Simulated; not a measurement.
# What SVWN5 and r²SCANh cost for CH2AlBClF

CH2AlBClF has 7 atoms, and is taken here with a charge of +1 and with spin multiplicity 2. A run at the r²SCANh-D3(BJ)/STO-3G level (35 basis functions) took 12 s, on 2 threads of an Arm Neoverse V1. Every run below took under a minute.

Neighbour distances include: Al–Cl 2.09 Å, Al–C 2.00 Å, Al–B 2.43 Å, C–F 1.32 Å. Single point with forces, run with an electronic-structure code. Settings: ANO-RCC-VTZP (186 functions); unrestricted; no search from other starts; scalar-relativistic. SVWN5 took 12 s on 2 threads of an Arm Neoverse V1. Result: energy −864.50840 hartree.

Another geometry was used too. Neighbour distances include: Al–Cl 2.01 Å, Al–C 1.92 Å, Al–B 2.33 Å, C–F 1.26 Å. The geometry need not be a minimum. Single point with forces, run with an electronic-structure code. Settings: STO-3G (35 functions); unrestricted. r²SCANh-D3(BJ) took 12 s on 2 threads of an Arm Neoverse V1. Result: energy −856.10094 hartree.

The r²SCANh-D3(BJ)/STO-3G run was launched with `dft run in.yaml --threads 2 --pin off --events-out ev --progress --plain --max-ram 4352MiB`.

Times are wall-clock times, each measured once on a host shared with other jobs, which makes it rough. The program was a development build of December 2026, and later builds may differ in speed. Unless noted, its times include a search for a lower state from other starts. Results belong to these settings; their convergence is not shown here.
